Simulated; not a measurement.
# The cost of calculations on AlBNH6

AlBNH6 has 9 atoms, and is taken here with a charge of −1 and with spin multiplicity 1. A run at the r²SCAN-D4/def2-SVPD level (112 basis functions) needed 1.4 s, on 2 threads of an Arm Neoverse V2. Every run below took under ten seconds.

Neighbour distances include: Al–N 1.76 Å, Al–B 2.36 Å, B–N 1.53 Å, Al–H 1.59 to 1.78 Å. Single points, run with an electronic-structure code. Each run used 2 threads of an Arm Neoverse V2.
- r²SCAN-D4 (def2-SVPD, 112 functions; no search from other starts): 1.4 s; energy −325.48569 hartree
- HF (STO-3G, 25 functions): 0.08 s; energy −320.50007 hartree

No ratio is drawn from the two times, since the runs differ in settings.

The r²SCAN-D4/def2-SVPD run was launched with `dft run input.yaml --threads 2 --pin off --max-ram 4350MiB --events-out events.jsonl --progress --plain --runs-dir runs`.

Times are wall-clock times, each measured once on a host shared with other jobs, which makes it rough. The program was a development build of December 2026, and later builds may differ in speed. Unless noted, its times include a search for a lower state from other starts. The results hold for the settings shown, and need not be converged.
